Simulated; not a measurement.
# The cost of calculations on CH5AlCl2Si

CH5AlCl2Si has 10 atoms, and is taken here as neutral and with spin multiplicity 1. A run at the r²SCAN-D4/def2-SVP level (111 basis functions) finished in 2.1 s, on 2 threads of an Arm Neoverse V2. Every run below took under ten seconds.

Neighbour distances include: Si–Cl 2.00 to 2.19 Å, Al–Cl 2.24 Å, Al–Si 2.89 Å, Si–C 1.87 Å. Single points, computed with an electronic-structure code. Each one ran with 2 threads of an Arm Neoverse V2.

| Method | Basis | Energy (hartree) | Wall time | Notes |
| --- | --- | --- | --- | --- |
| r²SCAN-D4 | def2-SVP (111 functions) | −1492.91361 | 2.1 s | no search from other starts |
| HF | STO-3G (46 functions) | −1474.22266 | 0.18 s |  |

No cost ratio is given, since the runs differ in settings.

The r²SCAN-D4/def2-SVP run was launched with `dft run input.yaml --threads 2 --pin off --max-ram 4350MiB --events-out events.jsonl --progress --plain --runs-dir runs`.

Each time is the wall time of a single run on a shared host, where other jobs can slow it. The program was a development build of December 2026, and later builds may differ in speed. Unless noted, its times include a search for a lower state from other starts. The results hold for the settings shown, and need not be converged.
